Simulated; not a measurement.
How long does r²SCAN take for CH3FMg?

CH3FMg has 6 atoms, and is taken here as neutral and with spin multiplicity 1. A run at the r²SCAN-D4/def2-SVP level (61 basis functions) took 0.83 s, on 2 threads of an Arm Neoverse V2.

Neighbour distances: Mg–C 2.23 Å, C–H 1.08 Å. No bond of normal length joins CH3Mg and F, which come within 1.90 Å. Single points, computed with an electronic-structure code. Hardware for each run: 2 threads of an Arm Neoverse V2.

Method     Basis                    Energy (hartree)  Wall time  Notes
r²SCAN-D4  def2-SVP (61 functions)  −339.44330        0.83 s     no search from other starts
HF         STO-3G (22 functions)    −334.01554        0.08 s

No cost ratio is given, since the runs differ in settings.

The r²SCAN-D4/def2-SVP run was launched with:
    dft run input.yaml --threads 2 --pin off --max-ram 4350MiB --events-out events.jsonl --progress --plain --runs-dir runs

Times are wall-clock times, each measured once on a host shared with other jobs, which makes it rough. The times of the program are those of a development build of December 2026. Unless noted, its times include a search for a lower state from other starts. Results belong to these settings; their convergence is not shown here.
